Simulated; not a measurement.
# How long does CCSD(T) take for GaSiNH6O?

GaSiNH6O has 10 atoms, and is taken here as neutral and with spin multiplicity 1. A run at the CCSD(T)/def2-TZVPP level (236 basis functions) took 95 s, on 4 threads of a virtual AMD Turin. Every run below took under five minutes.

Neighbour distances include: Ga–O 1.94 Å, Ga–N 2.21 Å, Si–O 2.04 Å, Si–N 1.84 Å. Single points, computed with an electronic-structure code. Each one ran with 4 threads of a virtual AMD Turin.

| Method | Basis | Energy (hartree) | Correlation energy (hartree) | HOMO–LUMO gap (eV) | Dipole (D) | Wall time | Notes |
| --- | --- | --- | --- | --- | --- | --- | --- |
| LDA | def2-TZVPP (236 functions) | −2342.84977 | – | 3.67 | – | 1.3 s |  |
| revPBE-D4 | def2-TZVPP (236 functions) | −2347.83548 | – | 3.70 | – | 1.6 s |  |
| B97M-V | def2-TZVPP (236 functions) | −2347.57989 | – | 3.87 | – | 4.4 s |  |
| r²SCAN-D4 | def2-TZVPP (236 functions) | −2347.95245 | – | 4.05 | 1.06 | 3.2 s | also forces |
| CAM-B3LYP-D4 | def2-TZVPP (236 functions) | −2348.14250 | – | 7.55 | – | 3.3 s |  |
| HSE06-D4 | def2-TZVPP (236 functions) | −2347.52540 | – | 4.60 | – | 3.4 s |  |
| PBE0-D4 | def2-TZVPP (236 functions) | −2347.53970 | – | 5.36 | – | 2.8 s |  |
| B2PLYP | def2-TZVPP (236 functions) | −2347.47889 | – | – | – | 4.7 s | 16 frozen orbitals |
| MP2 | def2-QZVPP (453 functions) | −2346.27695 | −1.11352 | – | – | 22 s | 16 frozen orbitals |
| RPA@PBE | def2-TZVPP (236 functions) | −2346.36532 | −1.32891 | – | – | 6.5 s | 16 frozen orbitals |
| CCSD(T) | def2-TZVPP (236 functions) | −2345.98790 | −0.87988 | – | – | 95 s | 16 frozen orbitals |

With matching settings and hardware, B2PLYP/def2-TZVPP took about 3.7 times as long as LDA/def2-TZVPP, RPA@PBE/def2-TZVPP about 5.2 times and CCSD(T)/def2-TZVPP about 75 times. No ratio to LDA/def2-TZVPP is drawn for r²SCAN-D4/def2-TZVPP or MP2/def2-QZVPP, since the runs differ in settings.

Each time is the wall time of a single run on a shared host, where other jobs can slow it. The program was a development build of December 2026, and later builds may differ in speed. Unless noted, its times include a search for a lower state from other starts. The results hold for the settings shown, and need not be converged.
